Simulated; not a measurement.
# The cost of calculations on SnGeH6O2

SnGeH6O2 has 10 atoms, and is taken here as neutral and with spin multiplicity 1. A run at the r²SCAN-D4/def2-SVP level (116 basis functions) finished in 2.5 s, on 2 threads of an Arm Neoverse V1.

Neighbour distances: Sn–Ge 2.71 Å, Sn–O 2.03 Å, Ge–H 1.52 to 1.55 Å, O–H 0.95 to 0.96 Å. No bond of normal length joins SnGeH4O and H2O, which come within 2.61 Å. Single points, run with an electronic-structure code. Hardware for each run: 2 threads of an Arm Neoverse V1.
- r²SCAN-D4 (def2-SVP, 116 functions; no search from other starts; core potential): 2.5 s; energy −2444.99242 hartree
- HF (STO-3G, 61 functions): 0.68 s; energy −8166.18348 hartree

No cost ratio is given, since the runs differ in settings.

The r²SCAN-D4/def2-SVP run was launched with `dft run input.yaml --threads 2 --pin off --max-ram 4350MiB --events-out events.jsonl --progress --plain --runs-dir runs`.

Each time is the wall time of a single run on a shared host, where other jobs can slow it. The program was a development build of December 2026, and later builds may differ in speed. Unless noted, its times include a search for a lower state from other starts. The results hold for the settings shown, and need not be converged.
